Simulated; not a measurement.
# RbB2P2HO9 at 2 levels of theory: results, times and hardware

The system is a periodic cell of composition RbB2P2HO9. A run at the r²SCAN level (60 atoms, 3×2×3 k mesh) took 98 s, on 4 threads of an Arm Neoverse V2. Every run below took under five minutes.

Starting cell: 60 atoms, space group P2_1/c, edges of 6.864, 12.307 and 8.947 Å, angles of 90°, 97.6° and 90°, 12.49 Å³ per atom. Relaxation of the atoms, computed with an electronic-structure code. Further output: populations and field gradients. Settings: plane waves to 420 eV with PAW; a 3×2×3 k mesh; no spin polarisation. PBE took 3.3 min on 4 threads of an Arm Neoverse V2. Result: gap 5.80 eV.

Cell: 60 atoms, space group P2_1/c, edges of 6.864, 12.307 and 8.947 Å, angles of 90°, 97.6° and 90°, 12.49 Å³ per atom. Single point with forces, stress, populations and field gradients, run with an electronic-structure code. Settings: plane waves to 500 eV with PAW; a 3×2×3 k mesh; no spin polarisation. r²SCAN took 98 s on 4 threads of an Arm Neoverse V2. Result: gap 6.47 eV, pressure −4.0 GPa, largest force 0.626 eV/Å.

The forces show that the atoms are well away from equilibrium.

The r²SCAN run was launched with `dft run input.yaml --threads 4 --pin off --max-ram 8192MiB --backend cpu --events-out ev --progress --plain --runs-dir out`.

Times are wall-clock times, each measured once on a host shared with other jobs, which makes it rough. The times of the program are those of a development build of December 2026. Gaps are read on the k mesh, which can miss the band edges. The results hold for the settings shown, and need not be converged.
